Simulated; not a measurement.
# PbF2: results and run times by method

PbF2 has 3 atoms, and is taken here with a charge of −1 and with spin multiplicity 4, which need not be its ground state. A run at the CCSD(T)/def2-TZVPPD level (136 basis functions) finished in 38 s, on 4 threads of an Intel Xeon Platinum 8488C (Sapphire Rapids), building on an earlier run.

Neighbour distances: Pb–F 2.23 Å. Single points, run with an electronic-structure code. Settings: unrestricted; no search from other starts; core potential; started from an earlier run. Each one ran with 4 threads of an Intel Xeon Platinum 8488C (Sapphire Rapids).

| Method | Basis | Energy (hartree) | Correlation energy (hartree) | Wall time | Notes |
| --- | --- | --- | --- | --- | --- |
| BLYP-D4 | def2-TZVPD (136 functions) | −392.61763 | – | 1.8 s |  |
| PBE-D4 | def2-TZVPD (136 functions) | −392.49358 | – | 1.5 s |  |
| r²SCAN-D4 | def2-TZVPD (136 functions) | −392.65552 | – | 3.1 s |  |
| HSE06-D4 | def2-TZVPD (136 functions) | −392.43633 | – | 2.6 s |  |
| PBE0-D4 | def2-TZVPD (136 functions) | −392.44493 | – | 2.7 s |  |
| ωB97X-V | def2-TZVPD (136 functions) | −392.52296 | – | 5.5 s |  |
| MP2 | def2-TZVPD (136 functions) | −391.65877 | −0.88688 | 2.6 s | 6 frozen orbitals |
| RPA@PBE | def2-TZVPD (136 functions) | −391.98401 | −1.27552 | 4.4 s | 6 frozen orbitals |
| CCSD(T) | def2-TZVPPD (136 functions) | −391.66400 | −0.89211 | 38 s | 6 frozen orbitals |

No ratio to PBE-D4/def2-TZVPD is drawn for the higher levels, because of different settings or a start from an earlier run. The highest filled level lies above zero in at least one run, where the extra charge is then held only by the finite basis.

The CCSD(T)/def2-TZVPPD run was launched with `dft run in.yaml --threads 4 --pin off --events-out ev --progress --plain --max-ram 3916MiB`.

Times are wall-clock times, each measured once on a host shared with other jobs, which makes it rough. The program was a development build of December 2026, and later builds may differ in speed. The results hold for the settings shown, and need not be converged.
